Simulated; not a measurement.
# C4H6ClNSi: results and run times by method

C4H6ClNSi (SMILES N[SiH]1C=CC(Cl)=C1) has 13 atoms, and is taken here as neutral and with spin multiplicity 1. A run at the r²SCAN-D4/def2-SVP level (136 basis functions) finished in 2.2 s, on 2 threads of an Intel Xeon 6975P-C (Granite Rapids).

Neighbour distances include: C–Cl 1.73 Å, Si–N 1.72 Å, Si–C 1.89 to 1.90 Å, C–C 1.33 to 1.46 Å. Single points, computed with an electronic-structure code. Hardware for each run: 2 threads of an Intel Xeon 6975P-C (Granite Rapids).

| Method | Basis | Energy (hartree) | HOMO–LUMO gap (eV) | Wall time | Notes |
| --- | --- | --- | --- | --- | --- |
| r²SCAN-D4 | def2-SVP (136 functions) | −959.90614 | 3.34 | 2.2 s | no search from other starts |
| HF | STO-3G (49 functions) | −947.00872 | – | 0.30 s |  |

No ratio is drawn from the two times, since the runs differ in settings.

The r²SCAN-D4/def2-SVP run was launched with `dft run input.yaml --threads 2 --pin off --max-ram 5220MiB --events-out events.jsonl --progress --plain --runs-dir runs`.

Each time is the wall time of a single run on a host shared with other jobs, which makes it rough. The times of the program are those of a development build of December 2026. Unless noted, its times include a search for a lower state from other starts. Results belong to these settings; their convergence is not shown here.
